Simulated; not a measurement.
# What HF and r²SCAN cost for C3H9LiSi

C3H9LiSi has 14 atoms, and is taken here as neutral and with spin multiplicity 1. A run at the r²SCAN-D4/def2-SVP level (114 basis functions) finished in 5.4 s, on 2 threads of an Intel Xeon at 2.5 GHz (Skylake/Cascade Lake). Every run below took under ten seconds.

Neighbour distances include: Si–C 1.92 Å, Li–Si 2.52 Å, C–C 1.52 Å, Li–C 2.32 to 2.42 Å. Single points, computed with an electronic-structure code. Each one ran with 2 threads of an Intel Xeon at 2.5 GHz (Skylake/Cascade Lake).
- r²SCAN-D4 (def2-SVP, 114 functions; no search from other starts): 5.4 s; energy −416.33940 hartree
- HF (STO-3G, 38 functions): 0.67 s; energy −410.33732 hartree

No ratio is drawn from the two times, since the runs differ in settings.

The r²SCAN-D4/def2-SVP run was launched with `dft run input.yaml --threads 2 --pin off --max-ram 4350MiB --events-out events.jsonl --progress --plain --runs-dir runs`.

Each time is the wall time of a single run on a shared host, where other jobs can slow it. The times of the program are those of a development build of December 2026. Unless noted, its times include a search for a lower state from other starts. Results belong to these settings; their convergence is not shown here.
